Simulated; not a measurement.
# How long does HSE06 take for Cs8Sn8PI23?

The system is a supercell of composition Cs8Sn8PI23 with a charge of −2 per cell. A run at the HSE06 level (40 atoms, 1×1×1 shifted k mesh) finished in 27 s, on one NVIDIA GB200 GPU and 8 threads of an Arm Neoverse V2. Every run below took under a minute.

Cell: 40 atoms, edges of 12.314 Å, angles of 90°, 46.69 Å³ per atom. Single point with forces, populations and analysis of states, computed with an electronic-structure code. Settings: plane waves to 420 eV with PAW; a 1×1×1 shifted k mesh; no spin polarisation; symmetry off. HSE06 took 27 s on one NVIDIA GB200 GPU and 8 threads of an Arm Neoverse V2. Result: gap 2.19 eV, largest force 0.138 eV/Å.

Starting cell: 40 atoms, edges of 12.314 Å, angles of 90°, 46.69 Å³ per atom. Its atoms' positions may differ from those above. Relaxation of the atoms, run with an electronic-structure code. Further output: populations. Settings: plane waves to 420 eV with PAW; a 1×1×1 shifted k mesh; no spin polarisation; symmetry off. PBEsol took 12 s on one NVIDIA GB200 GPU and 8 threads of an Arm Neoverse V2. Result: gap 1.62 eV.

The HSE06 run was launched with `dft run in.yaml --threads 8 --pin off --max-ram 118750MiB --runs-dir r --events-out ev --progress --plain --backend cuda --devices 0, --max-vram 170GiB`.

Times are wall-clock times, each measured once on a shared host, where other jobs can slow it. Other jobs may have used the GPU too. The times of the program are those of a development build of December 2026. Gaps lie between the cell's highest filled and lowest empty level on the k mesh. Results belong to these settings; their convergence is not shown here.
